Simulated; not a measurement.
# C2H7Ga: results and run times by method

C2H7Ga has 10 atoms, and is taken here as neutral and with spin multiplicity 1. A run at the CCSD(T)/def2-TZVPP level (208 basis functions) needed 44 s, on 4 threads of an Arm Neoverse V2. Every run below took under a minute.

Neighbour distances: Ga–C 1.78 to 1.93 Å, C–H 1.08 to 1.09 Å, H–H 0.76 Å. No bond of normal length joins C2H5Ga and H2, which come within 2.43 Å. The geometry need not be a minimum. Single points, computed with an electronic-structure code. Hardware for each run: 4 threads of an Arm Neoverse V2.

| Method | Basis | Energy (hartree) | Correlation energy (hartree) | HOMO–LUMO gap (eV) | Wall time | Notes |
| --- | --- | --- | --- | --- | --- | --- |
| LDA | def2-TZVPP (208 functions) | −2001.39282 | – | – | 0.75 s |  |
| PBE-D4 | def2-TZVPP (208 functions) | −2004.80545 | – | – | 1.1 s |  |
| B97M-V | def2-TZVPP (208 functions) | −2004.84065 | – | – | 5.5 s |  |
| r²SCAN-D4 | def2-TZVPP (208 functions) | −2005.14835 | – | – | 2.4 s |  |
| HF | STO-3G (35 functions) | −1979.64856 | – | – | 0.10 s |  |
| B3LYP-D4 | def2-TZVPP (208 functions) | −2005.28265 | – | – | 1.4 s |  |
| PBE0-D4 | def2-TZVPP (208 functions) | −2004.85524 | – | 4.73 | 1.6 s |  |
| ωB97M-V | def2-TZVPP (208 functions) | −2005.04283 | – | – | 4.8 s |  |
| B2PLYP | def2-TZVPP (208 functions) | −2004.76431 | – | – | 2.9 s | 11 frozen orbitals |
| MP2 | def2-QZVPP (413 functions) | −2003.90647 | −0.88839 | – | 12 s | 11 frozen orbitals |
| RPA@PBE | def2-TZVPP (208 functions) | −2003.94670 | −1.02177 | – | 3.1 s | 11 frozen orbitals |
| CCSD(T) | def2-TZVPP (208 functions) | −2003.64346 | −0.66997 | – | 44 s | 11 frozen orbitals |

At the same numerical settings on the same kind of machine, B2PLYP/def2-TZVPP took about 2.5 times as long as PBE-D4/def2-TZVPP, RPA@PBE/def2-TZVPP about 2.7 times and CCSD(T)/def2-TZVPP about 38 times. No ratio to PBE-D4/def2-TZVPP is drawn for MP2/def2-QZVPP, since the runs differ in settings.

The CCSD(T)/def2-TZVPP run was launched with `dft run in.yaml --threads 4 --pin off --events-out ev --progress --plain --max-ram 9574MiB`.

Each time is the wall time of a single run on a shared host, where other jobs can slow it. The program was a development build of December 2026, and later builds may differ in speed. Unless noted, its times include a search for a lower state from other starts. The results hold for the settings shown, and need not be converged.
